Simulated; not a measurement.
# How long does CCSD(T) take for C3H4N?

C3H4N has 8 atoms, and is taken here with a charge of −1 and with spin multiplicity 1. A run at the CCSD(T)/def2-TZVPPD level (216 basis functions) took 1.8 min, on 2 threads of an Arm Neoverse V2. Every run below took under five minutes.

Neighbour distances: C–N 1.28 Å, C–C 1.35 to 1.47 Å, N–H 1.03 Å, C–H 1.10 to 1.11 Å. Single points, computed with an electronic-structure code. Settings: def2-TZVPPD (216 functions). Each run used 2 threads of an Arm Neoverse V2.
- PBE-D4: 2.6 s; energy −171.25101 hartree
- r²SCAN-D4: 6.0 s; energy −171.35975 hartree
- B3LYP-D4: 3.7 s; energy −171.48108 hartree
- PBE0-D4: 3.4 s; energy −171.25588 hartree, HOMO–LUMO gap 4.12 eV
- ωB97M-V: 11 s; energy −171.39151 hartree
- CCSD(T) (4 frozen orbitals): 1.8 min; energy −171.09901 hartree, correlation energy −0.75800 hartree

At the same numerical settings on the same kind of machine, r²SCAN-D4 took about 2.4 times as long as PBE-D4, ωB97M-V about 4.1 times and CCSD(T) about 41 times.

The CCSD(T) run was launched with `dft run in.yaml --threads 2 --pin off --events-out ev --progress --plain --max-ram 4352MiB`.

Each time is the wall time of a single run on a host shared with other jobs, which makes it rough. The program was a development build of December 2026, and later builds may differ in speed. Unless noted, its times include a search for a lower state from other starts. The results hold for the settings shown, and need not be converged.
